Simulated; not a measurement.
# Si12N16Cl: results and run times by method

The system is a supercell of composition Si12N16Cl with a charge of +1 per cell. A run at the HSE06 level (29 atoms, 1×1×1 shifted k mesh) needed 10 s, on 8 threads of an Arm Neoverse V1, building on an earlier run. Every run below took under a minute.

Cell: 29 atoms, edges of 7.663, 7.663 and 5.852 Å, angles of 90°, 90° and 120°, 10.26 Å³ per atom. Single points with forces, computed with an electronic-structure code. Settings: a 1×1×1 shifted k mesh; no spin polarisation. Each run used 8 threads of an Arm Neoverse V1.

| Method | Basis | Gap (eV) | Largest force (eV/Å) | Wall time | Notes |
| --- | --- | --- | --- | --- | --- |
| PBE | PAW (an earlier set), 550 eV | 2.36 | 0.017 | 2.1 s |  |
| r²SCAN | PAW (an earlier set), 500 eV | 2.67 | 0.218 | 3.0 s |  |
| HSE06 | PAW (an earlier set), 420 eV | 3.86 | 0.812 | 10 s | started from an earlier run; also populations and analysis of states |

No ratio to PBE is drawn for r²SCAN or HSE06, since the runs differ in settings.

The HSE06 run was launched with `dft run input.yaml --threads 8 --pin off --max-ram 18841MiB --backend cpu --events-out ev --progress --plain --runs-dir out`.

Times are wall-clock times, each measured once on a host shared with other jobs, which makes it rough. The times of the program are those of a development build of December 2026. Gaps lie between the cell's highest filled and lowest empty level on the k mesh. The 1×1×1 mesh is coarse, and a denser one would cost more. The results hold for the settings shown, and need not be converged.
